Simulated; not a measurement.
# Cu2Br at 11 levels of theory: results, times and hardware

Cu2Br has 3 atoms, and is taken here with a charge of +1 and with spin multiplicity 1. A run at the CCSD(T)/def2-TZVPP level (176 basis functions) took 9.5 s, on 4 threads of an Arm Neoverse V2, building on an earlier run. Every run below took under ten seconds.

Neighbour distances: Cu–Br 2.29 Å. Single points, computed with an electronic-structure code. Settings: no search from other starts. Each one ran with 4 threads of an Arm Neoverse V2.

| Method | Basis | Energy (hartree) | Correlation energy (hartree) | HOMO–LUMO gap (eV) | Wall time | Notes |
| --- | --- | --- | --- | --- | --- | --- |
| BLYP-D4 | def2-TZVP (138 functions) | −5855.23396 | – | 2.23 | 1.4 s | started from an earlier run |
| PBE-D4 | def2-TZVP (138 functions) | −5854.13421 | – | 2.35 | 1.2 s | started from an earlier run |
| r²SCAN-D4 | def2-TZVP (138 functions) | −5854.95890 | – | 2.82 | 3.1 s | started from an earlier run; also forces |
| HF | STO-3G (54 functions) | −5785.17150 | – | 8.72 | 2.8 s |  |
| CAM-B3LYP-D4 | def2-TZVP (138 functions) | −5855.34477 | – | 7.32 | 2.3 s | started from an earlier run |
| PBE0-D4 | def2-TZVP (138 functions) | −5854.22979 | – | 5.08 | 2.1 s | started from an earlier run |
| r²SCAN0-D4 | def2-TZVP (138 functions) | −5854.86609 | – | 5.43 | 3.7 s | started from an earlier run |
| PBE-QIDH | def2-TZVP (138 functions) | −5853.35984 | – | – | 3.4 s | 27 frozen orbitals; started from an earlier run |
| MP2 | def2-TZVP (138 functions) | −5851.24343 | −1.08190 | – | 1.6 s | 27 frozen orbitals; started from an earlier run |
| RPA@PBE | def2-TZVP (138 functions) | −5851.43978 | −1.37348 | – | 2.2 s | 27 frozen orbitals; started from an earlier run |
| CCSD(T) | def2-TZVPP (176 functions) | −5851.31995 | −1.15702 | – | 9.5 s | 27 frozen orbitals; started from an earlier run |

No ratio to PBE-D4/def2-TZVP is drawn for the higher levels, because of different settings or a start from an earlier run.

The CCSD(T)/def2-TZVPP run was launched with `dft run in.yaml --threads 4 --pin off --events-out ev --progress --plain --max-ram 3916MiB`.

Times are wall-clock times, each measured once on a host shared with other jobs, which makes it rough. The times of the program are those of a development build of December 2026. The results hold for the settings shown, and need not be converged.
